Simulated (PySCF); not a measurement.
# AlBH3O3Cl3 at 9 levels of theory: results, times and hardware

AlBH3O3Cl3 has 11 atoms, and is taken here as neutral and with spin multiplicity 1. A run at the CCSD(T)/def2-SVP level (143 basis functions) took 62 s in PySCF, on 8 threads of an Intel Xeon Platinum 8375C (Ice Lake). Every run below took under five minutes.

Neighbour distances include: Al–Cl 2.26 Å, B–Cl 1.78 to 2.08 Å, Al–O 1.68 to 1.87 Å, B–O 1.48 Å. Single points, run with PySCF 2.14.0. Settings: density fitting. Each run used 8 threads of an Intel Xeon Platinum 8375C (Ice Lake).

| Method | Basis | Energy (hartree) | Correlation energy (hartree) | HOMO–LUMO gap (eV) | Dipole (D) | Wall time | Notes |
| --- | --- | --- | --- | --- | --- | --- | --- |
| PBE-D4 | def2-TZVPP (334 functions) | −1874.90117 | – | 6.24 | 1.67 | 15 s |  |
| SVWN5 | def2-TZVPP (334 functions) | −1868.51892 | – | 6.14 | 1.68 | 10 s |  |
| r²SCAN-D4 | def2-TZVPP (334 functions) | −1875.63870 | – | 6.95 | 1.72 | 24 s |  |
| B3LYP-D4 | def2-TZVPP (334 functions) | −1875.95471 | – | 8.02 | 1.66 | 13 s |  |
| PBE0-D4 | def2-TZVPP (334 functions) | −1875.03916 | – | 8.64 | 1.68 | 13 s |  |
| ωB97M-V | def2-TZVPP (334 functions) | −1875.72525 | – | 12.42 | 1.67 | 48 s |  |
| PBE-QIDH | def2-TZVPP (334 functions) | −1874.66691 | – | – | – | 14 s | 24 frozen orbitals |
| MP2 | def2-TZVPP (334 functions) | −1873.41968 | −1.47741 | – | – | 5.1 s | 24 frozen orbitals |
| CCSD(T) | def2-SVP (143 functions) | −1872.26662 | −1.19280 | – | – | 62 s | 24 frozen orbitals |

At the same numerical settings on the same kind of machine, r²SCAN-D4/def2-TZVPP took about 1.6 times as long as PBE-D4/def2-TZVPP, ωB97M-V/def2-TZVPP about 3.2 times and PBE-QIDH/def2-TZVPP about as long. No ratio to PBE-D4/def2-TZVPP is drawn for MP2/def2-TZVPP or CCSD(T)/def2-SVP, because of different settings or possibly different loads on the hosts.

The CCSD(T)/def2-SVP run was launched with `python input.py`.

Each time is the wall time of a single run on a host shared with other jobs, which makes it rough. Results belong to these settings; their convergence is not shown here.
